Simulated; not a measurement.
How long does r²SCAN take for Co16Al15?

The system is a supercell of composition Co16Al15. A run at the r²SCAN level (31 atoms, 2×2×2 k mesh) needed 14 s, on 8 threads of an Intel Xeon 6975P-C (Granite Rapids). Every run below took under a minute.

Cell: 31 atoms, edges of 8.065 Å, angles of 60°, 11.97 Å³ per atom. Single points with forces, run with an electronic-structure code. Settings: no spin polarisation. Each run used 8 threads of an Intel Xeon 6975P-C (Granite Rapids).

Method  Basis                         k mesh  Gap (eV)  Largest force (eV/Å)  Wall time
PBE     PAW (an earlier set), 420 eV  4×4×4   none      0.024                 24 s
r²SCAN  PAW (an earlier set), 500 eV  2×2×2   none      0.091                 14 s

No ratio is drawn from the two times, since the runs differ in settings.

The r²SCAN run was launched with:
    dft run input.yaml --threads 8 --pin off --max-ram 18841MiB --backend cpu --events-out ev --progress --plain --runs-dir out

Each time is the wall time of a single run on a host shared with other jobs, which makes it rough. The times of the program are those of a development build of December 2026. The 2×2×2 mesh is coarse, and a denser one would cost more. Results belong to these settings; their convergence is not shown here.
